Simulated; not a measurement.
Timings for CH3FSTe: BLYP and B97

CH3FSTe has 7 atoms, and is taken here with a charge of +1 and with spin multiplicity 2. A run at the B97/STO-3G level (49 basis functions) finished in 30 s, on 2 threads of an Arm Neoverse V1. Every run below took under a minute.

Neighbour distances include: Te–S 2.97 Å, C–Te 2.00 Å, C–S 1.64 Å, C–F 1.26 Å. The geometry need not be a minimum. Single point with forces, run with an electronic-structure code. Settings: STO-3G (49 functions); restricted open-shell. B97 took 30 s on 2 threads of an Arm Neoverse V1. Result: energy −7080.26833 hartree.

Another geometry was used too. Neighbour distances include: C–Te 2.22 Å, C–S 1.81 Å, C–F 1.45 Å, Te–H 1.41 Å. The geometry need not be a minimum. Single point with forces, computed with an electronic-structure code. Settings: def2-SVP (87 functions); unrestricted; core potential. BLYP-D4 took 7.0 s on 2 threads of an Arm Neoverse V1. Result: energy −805.25989 hartree.

The B97/STO-3G run was launched with:
    dft run in.yaml --threads 2 --pin off --events-out ev --progress --plain --max-ram 4352MiB

Each time is the wall time of a single run on a host shared with other jobs, which makes it rough. The program was a development build of December 2026, and later builds may differ in speed. Unless noted, its times include a search for a lower state from other starts. Results belong to these settings; their convergence is not shown here.
